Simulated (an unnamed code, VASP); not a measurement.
# Ba3CaF8: results and run times by method

The system is a crystal of composition Ba3CaF8. A run at the HSE06 level (12 atoms, 2×2×4 k mesh) finished in 54 s in the unnamed code, on one NVIDIA H100 GPU and 2 threads of an AMD EPYC 7R13 (Zen 3).

Cell: 12 atoms, space group Cmmm, edges of 7.371, 7.371 and 4.269 Å, angles of 90°, 90° and 110°, 18.16 Å³ per atom. Single points with forces, stress and bands on a path, run with the unnamed code. Settings: no spin polarisation. Hardware for each run: one NVIDIA H100 GPU and 2 threads of an AMD EPYC 7R13 (Zen 3).

| Method | Basis | k mesh | Gap (eV) | Pressure (GPa) | Largest force (eV/Å) | Wall time | Notes |
| --- | --- | --- | --- | --- | --- | --- | --- |
| PBE | PAW, 420 eV | 4×4×6 | 6.24 | 1.8 | 0.050 | 26 s |  |
| r²SCAN | PAW, 500 eV | 4×4×6 | 6.76 | 0.0 | 0.001 | 22 s | also fields on a grid |
| HSE06 | PAW, 420 eV | 2×2×4 | 8.13 | 0.5 | 0.062 | 54 s | also fields on a grid |
| PBE0 | PAW, 420 eV | 2×2×4 | 8.91 | 0.4 | 0.061 | 1.7 min |  |

No ratio to PBE is drawn for r²SCAN, HSE06 or PBE0, since the runs differ in settings.

Starting cell: 12 atoms, space group Cmmm, edges of 7.436, 7.436 and 4.314 Å, angles of 90°, 90° and 109.9°, 18.68 Å³ per atom. Relaxations of cell and atoms, run with the unnamed code. Settings: a 4×4×6 k mesh; no spin polarisation. Each run used one NVIDIA H100 GPU and 2 threads of an AMD EPYC 7R13 (Zen 3).

| Method | Basis | Relaxed volume (Å³/atom) | Gap (eV) | Wall time |
| --- | --- | --- | --- | --- |
| PBEsol | PAW, 420 eV | 17.76 | 6.24 | 18 s |
| r²SCAN | PAW, 500 eV | 18.16 | 6.76 | 27 s |

No ratio is drawn from the two times, since the runs differ in settings.

Cell: 12 atoms, space group Cmmm, edges of 7.371, 7.371 and 4.269 Å, angles of 90°, 90° and 110°, 18.16 Å³ per atom. Single points with forces and stress, run with VASP 6.6.1. Settings: plane waves to 520 eV with PAW (Ba_sv, Ca_sv, F); no spin polarisation.

| Method | k mesh | Gap (eV) | Pressure (GPa) | Largest force (eV/Å) | Notes |
| --- | --- | --- | --- | --- | --- |
| PBE | 4×4×6 | 6.17 | 2.8 | 0.020 | also fields on a grid |
| r²SCAN | 4×4×6 | 6.69 | 1.0 | 0.057 |  |
| PBE0 | 2×2×4 | 8.85 | 1.4 | 0.009 | PRECFOCK = Fast; also fields on a grid |

The gap is 0.52 eV wider with r²SCAN than with PBE.

Each step of the PBE0 (VASP) run was launched with `mpirun -np 4 vasp_std > vasp.out`.

Each time is the wall time of a single run on a shared host, where other jobs can slow it. Other jobs may have used the GPU too. The times of the unnamed code are those of a development build of December 2026. Gaps are read on the k mesh, which can miss the band edges. The results hold for the settings shown, and need not be converged.
